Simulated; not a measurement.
# AlH2SeOCl at 3 levels of theory: results, times and hardware

AlH2SeOCl (SMILES [OH][Al]([Cl])[SeH]) has 6 atoms, and is taken here as neutral and with spin multiplicity 1. A run at the CCSD(T)/def2-TZVP level (165 basis functions) finished in 14 s, on 2 threads of an Intel Xeon 6975P-C (Granite Rapids). Every run below took under a minute.

Neighbour distances include: Al–Se 2.29 Å, Al–Cl 2.10 Å, Al–O 1.69 Å, Se–H 1.47 Å. Single points, computed with an electronic-structure code. Each run used 2 threads of an Intel Xeon 6975P-C (Granite Rapids).
- PBE0 (def2-TZVPD, 204 functions; also forces): 3.9 s; energy −3180.21837 hartree, HOMO–LUMO gap 6.44 eV, dipole 0.71 D
- CCSD(T) (def2-TZVP, 165 functions; 20 frozen orbitals): 14 s; energy −3178.35287 hartree, correlation energy −0.81956 hartree

No cost ratio is given, since the runs differ in settings.

Another geometry was used too. Neighbour distances include: Al–Se 2.30 Å, Al–Cl 2.03 Å, Al–O 1.64 Å, Se–H 1.44 Å. Single point, run with an electronic-structure code. Settings: def2-SVP (92 functions); no search from other starts. r²SCAN-D4 took 0.86 s on 2 threads of an Intel Xeon 6975P-C (Granite Rapids). Result: energy −3180.11240 hartree, HOMO–LUMO gap 5.59 eV.

The CCSD(T)/def2-TZVP run was launched with `dft run input.yaml --threads 2 --pin off --max-ram 4350MiB --events-out events.jsonl --progress --plain --runs-dir runs`.

Each time is the wall time of a single run on a host shared with other jobs, which makes it rough. The times of the program are those of a development build of December 2026. Unless noted, its times include a search for a lower state from other starts. The results hold for the settings shown, and need not be converged.
